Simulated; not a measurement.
# What PBE and r²SCAN cost for Pt3PdSe8

The system is a periodic cell of composition Pt3PdSe8. A run at the r²SCAN level (12 atoms, 6×6×4 k mesh) finished in 5.0 min, on 4 threads of an Intel Xeon at 2.7 GHz. Every run below took under ten minutes.

Cell: 12 atoms, space group P-1, edges of 5.751, 5.914 and 9.334 Å, angles of 89.6°, 89.8° and 90°, 26.45 Å³ per atom. Single points, run with an electronic-structure code. Settings: a 6×6×4 k mesh; no spin polarisation. Hardware for each run: 4 threads of an Intel Xeon at 2.7 GHz.

| Method | Basis | Gap (eV) | Pressure (GPa) | Largest force (eV/Å) | Wall time | Notes |
| --- | --- | --- | --- | --- | --- | --- |
| PBE | PAW, 420 eV | 1.08 | – | – | 44 s | started from an earlier run; also analysis of states |
| PBEsol | PAW, 420 eV | 1.04 | −3.3 | 0.270 | 3.7 min | also forces, stress, bands on a path, DOS, populations and fields on a grid |
| r²SCAN | PAW, 500 eV | 1.25 | −2.1 | 0.198 | 5.0 min | also forces, stress, bands on a path, DOS, populations and fields on a grid |

No ratio to PBE is drawn for r²SCAN, since the runs differ in settings.

The r²SCAN run was launched with `dft run input.yaml --threads 4 --pin off --max-ram 8192MiB --backend cpu --events-out ev --progress --plain --runs-dir out`.

Each time is the wall time of a single run on a shared host, where other jobs can slow it. The program was a development build of December 2026, and later builds may differ in speed. Gaps are read on the k mesh, which can miss the band edges. Results belong to these settings; their convergence is not shown here.
